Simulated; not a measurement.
# What HF and r²SCAN cost for CH6O4Ti

CH6O4Ti has 12 atoms, and is taken here as neutral and with spin multiplicity 3, which need not be its ground state. A run at the r²SCAN-D4/def2-SVP level (131 basis functions) needed 7.2 s, on 2 threads of an Arm Neoverse V2. Every run below took under ten seconds.

Neighbour distances include: Ti–O 1.77 to 1.82 Å, Ti–C 2.78 Å, C–O 1.29 Å, Ti–H 1.72 Å. Single points, computed with an electronic-structure code. Settings: unrestricted. Each one ran with 2 threads of an Arm Neoverse V2.

| Method | Basis | Energy (hartree) | Wall time | Notes |
| --- | --- | --- | --- | --- |
| r²SCAN-D4 | def2-SVP (131 functions) | −1191.54885 | 7.2 s | no search from other starts |
| HF | STO-3G (49 functions) | −1176.17029 | 0.94 s |  |

No cost ratio is given, since the runs differ in settings.

The r²SCAN-D4/def2-SVP run was launched with `dft run input.yaml --threads 2 --pin off --max-ram 6090MiB --events-out events.jsonl --progress --plain --runs-dir runs`.

Times are wall-clock times, each measured once on a shared host, where other jobs can slow it. The times of the program are those of a development build of December 2026. Unless noted, its times include a search for a lower state from other starts. The results hold for the settings shown, and need not be converged.
